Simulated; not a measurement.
# YCl2F: results and run times by method

YCl2F has 4 atoms, and is taken here with a charge of +1 and with spin multiplicity 2. A run at the CCSD(T)/def2-TZVPP level (171 basis functions) finished in 3.2 min, on 4 threads of an Arm Neoverse V2. Every run below took under five minutes.

Neighbour distances: Y–Cl 2.45 Å, Y–F 1.97 Å. Single points, run with an electronic-structure code. Settings: unrestricted; core potential. Hardware for each run: 4 threads of an Arm Neoverse V2.

| Method | Basis | Energy (hartree) | Correlation energy (hartree) | Wall time | Notes |
| --- | --- | --- | --- | --- | --- |
| PBE-D4 | def2-TZVPP (171 functions) | −1058.05581 | – | 18 s |  |
| r²SCAN-D4 | def2-TZVPP (171 functions) | −1058.42911 | – | 54 s |  |
| B3LYP-D4 | def2-TZVPP (171 functions) | −1058.55465 | – | 27 s |  |
| PBE0-D4 | def2-TZVPP (171 functions) | −1058.09583 | – | 10 s |  |
| ωB97M-V | def2-TZVPP (171 functions) | −1058.34536 | – | 39 s |  |
| B2PLYP | def2-TZVPP (171 functions) | −1058.11016 | – | 21 s | 11 frozen orbitals |
| MP2 | def2-QZVPP (278 functions) | −1057.27270 | −0.94439 | 66 s | 11 frozen orbitals |
| CCSD(T) | def2-TZVPP (171 functions) | −1057.19771 | −0.90490 | 3.2 min | 11 frozen orbitals |

No ratio to PBE-D4/def2-TZVPP is drawn for the higher levels, because of different settings or searches for a lower state.

The CCSD(T)/def2-TZVPP run was launched with `dft run in.yaml --threads 4 --pin off --events-out ev --progress --plain --max-ram 10444MiB`.

Each time is the wall time of a single run on a shared host, where other jobs can slow it. The times of the program are those of a development build of December 2026. Unless noted, its times include a search for a lower state from other starts. The results hold for the settings shown, and need not be converged.
